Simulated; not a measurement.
# ZnS: results and run times by method

The system is a periodic cell of composition ZnS. A run at the r²SCAN level (32 atoms, 8×8×1 k mesh) needed 6.4 min, on 1 thread of an Arm Neoverse V2. Every run below took under ten minutes.

Cell: 32 atoms, space group P3m1, edges of 3.807, 3.807 and 49.845 Å, angles of 90°, 90° and 120°, 19.55 Å³ per atom. Single points with forces, stress, populations and field gradients, computed with an electronic-structure code. Settings: an 8×8×1 k mesh; no spin polarisation. Each run used 1 thread of an Arm Neoverse V2.

| Method | Basis | Gap (eV) | Pressure (GPa) | Largest force (eV/Å) | Wall time | Notes |
| --- | --- | --- | --- | --- | --- | --- |
| PBE | PAW, 420 eV | 2.17 | 2.3 | 0.016 | 3.1 min |  |
| r²SCAN | PAW, 500 eV | 2.73 | 0.1 | 0.017 | 6.4 min | also fields on a grid |

No ratio is drawn from the two times, since the runs differ in settings.

The r²SCAN run was launched with `dft run input.yaml --threads 1 --pin off --max-ram 3072MiB --backend cpu --events-out ev --progress --plain --runs-dir out`.

Each time is the wall time of a single run on a host shared with other jobs, which makes it rough. The times of the program are those of a development build of December 2026. Gaps are read on the k mesh, which can miss the band edges. Results belong to these settings; their convergence is not shown here.
